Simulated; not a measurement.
# Ge5H7 at 9 levels of theory: results, times and hardware

Ge5H7 has 12 atoms, and is taken here with a charge of +1 and with spin multiplicity 1. A run at the RPA@PBE/def2-TZVP level (282 basis functions) took 11 s, on 4 threads of an Intel Xeon Platinum 8259CL (Cascade Lake), building on an earlier run.

Neighbour distances: Ge–Ge 2.41 to 2.89 Å, Ge–H 1.53 to 1.59 Å. Single points, run with an electronic-structure code. Settings: no search from other starts. Each run used 4 threads of an Intel Xeon Platinum 8259CL (Cascade Lake).

| Method | Basis | Energy (hartree) | Correlation energy (hartree) | HOMO–LUMO gap (eV) | Wall time | Notes |
| --- | --- | --- | --- | --- | --- | --- |
| PBE-D4 | def2-TZVP (282 functions) | −10387.41804 | – | 2.10 | 4.5 s | started from an earlier run |
| B97M-V | def2-TZVP (282 functions) | −10387.03421 | – | 2.35 | 17 s | started from an earlier run |
| r²SCAN-D4 | def2-TZVP (282 functions) | −10388.93605 | – | 2.39 | 9.0 s | started from an earlier run |
| HF | STO-3G (97 functions) | −10262.74757 | – | 8.15 | 1.3 s |  |
| PBE0-D4 | def2-TZVP (282 functions) | −10387.68147 | – | 3.67 | 23 s | started from an earlier run; also forces |
| r²SCANh-D4 | def2-TZVP (282 functions) | −10388.89515 | – | 2.97 | 17 s | started from an earlier run |
| ωB97X-V | def2-TZVP (282 functions) | −10388.00977 | – | 7.22 | 25 s | started from an earlier run |
| MP2 | def2-TZVP (282 functions) | −10381.87982 | −1.22275 | – | 19 s | 45 frozen orbitals; started from an earlier run |
| RPA@PBE | def2-TZVP (282 functions) | −10382.43356 | −1.91159 | – | 11 s | 45 frozen orbitals; started from an earlier run |

No ratio to PBE-D4/def2-TZVP is drawn for the higher levels, because of different settings or a start from an earlier run.

The RPA@PBE/def2-TZVP run was launched with `dft run in.yaml --threads 4 --pin off --events-out ev --progress --plain --max-ram 8704MiB`.

Times are wall-clock times, each measured once on a shared host, where other jobs can slow it. The program was a development build of December 2026, and later builds may differ in speed. Results belong to these settings; their convergence is not shown here.
